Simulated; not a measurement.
# What HF and r²SCAN cost for CH8B2SSi

CH8B2SSi (SMILES B[SiH2]SBC) has 13 atoms, and is taken here as neutral and with spin multiplicity 1. A run at the r²SCAN-D4/def2-SVP level (118 basis functions) finished in 4.2 s, on 2 threads of an Arm Neoverse N1. Every run below took under ten seconds.

Neighbour distances include: Si–S 2.22 Å, B–S 1.75 Å, B–Si 1.96 Å, B–C 1.58 Å. Single points, computed with an electronic-structure code. Hardware for each run: 2 threads of an Arm Neoverse N1.
- r²SCAN-D4 (def2-SVP, 118 functions; no search from other starts): 4.2 s; energy −779.90509 hartree
- HF (STO-3G, 41 functions): 0.34 s; energy −769.61202 hartree

No ratio is drawn from the two times, since the runs differ in settings.

The r²SCAN-D4/def2-SVP run was launched with `dft run input.yaml --threads 2 --pin off --max-ram 4350MiB --events-out events.jsonl --progress --plain --runs-dir runs`.

Each time is the wall time of a single run on a shared host, where other jobs can slow it. The program was a development build of December 2026, and later builds may differ in speed. Unless noted, its times include a search for a lower state from other starts. The results hold for the settings shown, and need not be converged.
